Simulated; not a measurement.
# What r²SCAN and CCSD(T) cost for C3H2Ca

C3H2Ca (SMILES [C+]1=[C]2[CH2][Ca-]12) has 6 atoms, and is taken here as neutral and with spin multiplicity 1. A run at the CCSD(T)/def2-TZVPP level (157 basis functions) needed 67 s, on 1 thread of an Arm Neoverse V1.

Neighbour distances: Ca–C 2.23 to 2.46 Å, C–C 1.27 to 1.43 Å, C–H 1.10 Å. Single points, computed with an electronic-structure code. Hardware for each run: 1 thread of an Arm Neoverse V1.
- PBE0 (def2-TZVPD, 165 functions; also forces): 6.9 s; energy −792.71211 hartree, HOMO–LUMO gap 2.48 eV, dipole 9.86 D
- CCSD(T) (def2-TZVPP, 157 functions; 8 frozen orbitals): 67 s; energy −792.17537 hartree, correlation energy −0.74099 hartree

No cost ratio is given, since the runs differ in settings.

Another geometry was used too. Neighbour distances: Ca–C 2.38 to 2.47 Å, C–C 1.23 to 1.43 Å, C–H 1.09 Å. Single point, computed with an electronic-structure code. Settings: def2-SVP (76 functions); no search from other starts. r²SCAN-D4 took 2.8 s on 1 thread of an Arm Neoverse V1. Result: energy −792.69953 hartree.

The CCSD(T)/def2-TZVPP run was launched with `dft run input.yaml --threads 1 --pin off --max-ram 2610MiB --events-out events.jsonl --progress --plain --runs-dir runs`.

Times are wall-clock times, each measured once on a host shared with other jobs, which makes it rough. The times of the program are those of a development build of December 2026. Unless noted, its times include a search for a lower state from other starts. Results belong to these settings; their convergence is not shown here.
